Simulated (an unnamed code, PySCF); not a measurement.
# How long does CCSD(T) take for HfHCl3?

HfHCl3 has 5 atoms, and is taken here as neutral and with spin multiplicity 1. A run at the CCSD(T)/def2-QZVPP level (321 basis functions) needed 6.0 s in the unnamed code, on one NVIDIA H100 GPU and 4 threads of an AMD EPYC 7R13 (Zen 3).

Neighbour distances: Hf–Cl 2.32 Å, Hf–H 1.82 Å. Single points, computed with the unnamed code. Settings: core potential.

| Method | Basis | Energy (hartree) | Correlation energy (hartree) | HOMO–LUMO gap (eV) | Wall time | Hardware | Notes |
| --- | --- | --- | --- | --- | --- | --- | --- |
| LDA | def2-TZVPP (196 functions) | −1424.91130 | – | – | 0.75 s | 4 threads, AMD EPYC 7R13 (Zen 3) |  |
| PBE-D4 | def2-TZVPP (196 functions) | −1428.95511 | – | – | 1.1 s | 4 threads, AMD EPYC 7R13 (Zen 3) |  |
| B97M-V | def2-TZVPP (196 functions) | −1429.15705 | – | – | 4.5 s | 4 threads, AMD EPYC 7R13 (Zen 3) |  |
| r²SCAN-D4 | def2-TZVPP (196 functions) | −1429.43411 | – | – | 2.6 s | 4 threads, AMD EPYC 7R13 (Zen 3) |  |
| B3LYP-D4 | def2-TZVPP (196 functions) | −1429.56938 | – | – | 2.0 s | 4 threads, AMD EPYC 7R13 (Zen 3) |  |
| PBE0-D4 | def2-TZVPP (196 functions) | −1429.03369 | – | 7.03 | 2.0 s | 4 threads, AMD EPYC 7R13 (Zen 3) |  |
| ωB97M-V | def2-TZVPP (196 functions) | −1429.34960 | – | – | 6.0 s | 4 threads, AMD EPYC 7R13 (Zen 3) |  |
| B2PLYP | def2-TZVPP (196 functions) | −1429.00603 | – | – | 3.0 s | 4 threads, AMD EPYC 7R13 (Zen 3) | 15 frozen orbitals |
| RPA@PBE | def2-TZVPP (196 functions) | −1428.19387 | −1.40522 | – | 2.6 s | 4 threads, AMD EPYC 7R13 (Zen 3) | 15 frozen orbitals |
| CCSD(T) | def2-TZVPP (196 functions) | −1427.81789 | −0.96506 | – | 2.8 s | 1 × NVIDIA H100 + 4 threads, AMD EPYC 7R13 (Zen 3) | 15 frozen orbitals |
| CCSD(T) | def2-QZVPP (321 functions) | −1427.97004 | −1.07800 | – | 6.0 s | 1 × NVIDIA H100 + 4 threads, AMD EPYC 7R13 (Zen 3) | 15 frozen orbitals |

On like hardware and at like settings, r²SCAN-D4/def2-TZVPP took about 2.3 times as long as PBE-D4/def2-TZVPP, B2PLYP/def2-TZVPP about 2.6 times and RPA@PBE/def2-TZVPP about 2.3 times. No ratio to PBE-D4/def2-TZVPP is drawn for some of the others, because of different hardware or settings or possibly different loads on the hosts.

Another geometry was used too. Neighbour distances: Hf–Cl 2.32 Å, Hf–H 1.83 Å. Single points, computed with PySCF 2.14.0. Settings: def2-TZVPP (196 functions); density fitting; core potential. Each run used 2 threads of an Intel Xeon Platinum 8375C (Ice Lake).

| Method | Energy (hartree) | Correlation energy (hartree) | HOMO–LUMO gap (eV) | Dipole (D) | Notes |
| --- | --- | --- | --- | --- | --- |
| PBE-D4 | −1428.95514 | – | 4.75 | 0.28 |  |
| r²SCAN-D4 | −1429.43438 | – | 5.32 | 0.23 |  |
| B3LYP-D4 | −1429.56940 | – | 6.60 | 0.21 |  |
| B2PLYP | −1429.00600 | – | – | – | 15 frozen orbitals |
| MP2 | −1427.73148 | −0.87873 | – | – | 15 frozen orbitals |
| CCSD(T) | −1427.81869 | −0.96594 | – | – | 15 frozen orbitals |

MP2 gives 91 % of the correlation energy of CCSD(T).

Neighbour distances at the start: Hf–Cl 2.32 Å, Hf–H 2.19 Å. Geometry optimisation, computed with the unnamed code. Settings: def2-TZVP (157 functions); core potential. PBE0-D4 took 7.5 s on one NVIDIA H100 GPU and 4 threads of an AMD EPYC 7R13 (Zen 3). Result: energy −1429.03086 hartree, dipole 0.18 D.

The CCSD(T)/def2-QZVPP run was launched with `dft run in.yaml --threads 4 --pin off --events-out ev --progress --plain --max-ram 63488MiB --backend cuda --devices 0, --max-vram 37GiB`.

Each time is the wall time of a single run on a host shared with other jobs, which makes it rough. Other jobs may have used the GPU too. The times of the unnamed code are those of a development build of December 2026. Unless noted, its times include a search for a lower state from other starts. Results belong to these settings; their convergence is not shown here.
